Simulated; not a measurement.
# CaO2: results and run times by method

CaO2 has 3 atoms, and is taken here as neutral and with spin multiplicity 1. A run at the PBE0-D4/def2-TZVPD level (116 basis functions) needed 0.90 s, on 4 threads of an Arm Neoverse V1. Every run below took under ten seconds.

Neighbour distances: Ca–O 1.98 Å. Single points, run with an electronic-structure code. Settings: def2-TZVPD (116 functions). Each run used 4 threads of an Arm Neoverse V1.

| Method | Energy (hartree) | HOMO–LUMO gap (eV) | Wall time | Notes |
| --- | --- | --- | --- | --- |
| PBE-D4 | −827.61661 | – | 0.60 s | no search from other starts; started from an earlier run |
| r²SCAN-D4 | −827.86308 | 0.27 | 1.4 s | no search from other starts; started from an earlier run |
| PBE0-D4 | −827.60619 | 2.40 | 0.90 s |  |

No ratio to PBE-D4 is drawn for r²SCAN-D4 or PBE0-D4, because of different settings or a start from an earlier run.

The PBE0-D4 run was launched with `dft run in.yaml --threads 4 --pin off --events-out ev --progress --plain --max-ram 3916MiB`.

Times are wall-clock times, each measured once on a shared host, where other jobs can slow it. The program was a development build of December 2026, and later builds may differ in speed. Unless noted, its times include a search for a lower state from other starts. Results belong to these settings; their convergence is not shown here.
